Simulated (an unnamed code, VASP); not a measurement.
K8Zn8F23: results and run times by method

The system is a supercell of composition K8Zn8F23. A relaxation of the atoms at the HSE06 level (39 atoms, 1×1×1 shifted k mesh) took 21 s in the unnamed code, on one NVIDIA GB200 GPU and 8 threads of an Arm Neoverse V2.

Starting cell: 39 atoms, edges of 8.105 Å, angles of 90°, 13.65 Å³ per atom. Relaxation of the atoms, computed with the unnamed code. Further output: populations and analysis of states. Settings: plane waves to 420 eV with PAW; a 1×1×1 shifted k mesh; spin-polarised; symmetry off. HSE06 took 21 s on one NVIDIA GB200 GPU and 8 threads of an Arm Neoverse V2. Result: gap 1.71 eV, net moment 1.00 μB.

The cell is the same as at the start above. Single point with forces, stress and populations, computed with VASP 6.6.1. Settings: plane waves to 520 eV with PAW (F, K_sv, Zn); a 1×1×1 shifted k mesh; spin-polarised; symmetry off. PBEsol result: gap 0.66 eV, pressure 0.7 GPa, largest force 0.044 eV/Å, net moment 1.00 μB.

The HSE06 run was launched with:
    dft run in.yaml --threads 8 --pin off --max-ram 118750MiB --runs-dir r --events-out ev --progress --plain --backend cuda --devices 0, --max-vram 170GiB

Each time is the wall time of a single run on a host shared with other jobs, which makes it rough. Other jobs may have used the GPU too. The times of the unnamed code are those of a development build of December 2026. With spin, its times can include a search for a lower state. Gaps lie between the cell's highest filled and lowest empty level on the k mesh. The 1×1×1 mesh is coarse, and a denser one would cost more. The results hold for the settings shown, and need not be converged.
